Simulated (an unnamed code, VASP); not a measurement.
# The cost of calculations on YRu2Rh4

The system is a crystal of composition YRu2Rh4. A run at the r²SCAN level (7 atoms, 12×12×2 k mesh) needed 17 s in the unnamed code, on 1 thread of an Intel Xeon 6975P-C (Granite Rapids).

Starting cell: 7 atoms, space group P-3m1, edges of 2.819, 2.819 and 15.669 Å, angles of 90°, 90° and 120°, 15.41 Å³ per atom. Relaxation of cell and atoms, run with VASP 6.6.1. Settings: plane waves to 500 eV with PAW (Rh_pv, Ru_pv, Y_sv); a 12×12×2 k mesh; no spin polarisation; PBE. Result: relaxed volume 15.29 Å³/atom, no gap.

Another cell: 7 atoms, space group P-3m1, edges of 2.794, 2.794 and 15.828 Å, angles of 90°, 90° and 120°, 15.29 Å³ per atom. Single point with forces and stress, computed with the unnamed code. Settings: plane waves to 500 eV with PAW; a 12×12×2 k mesh; no spin polarisation. r²SCAN took 17 s on 1 thread of an Intel Xeon 6975P-C (Granite Rapids). Result: no gap, pressure −4.9 GPa, largest force 0.094 eV/Å.

The r²SCAN run was launched with `dft run input.yaml --threads 1 --pin off --max-ram 2560MiB --backend cpu --events-out ev --progress --plain --runs-dir out`.

Each time is the wall time of a single run on a host shared with other jobs, which makes it rough. The unnamed code was a development build of December 2026, and later builds may differ in speed. The results hold for the settings shown, and need not be converged.
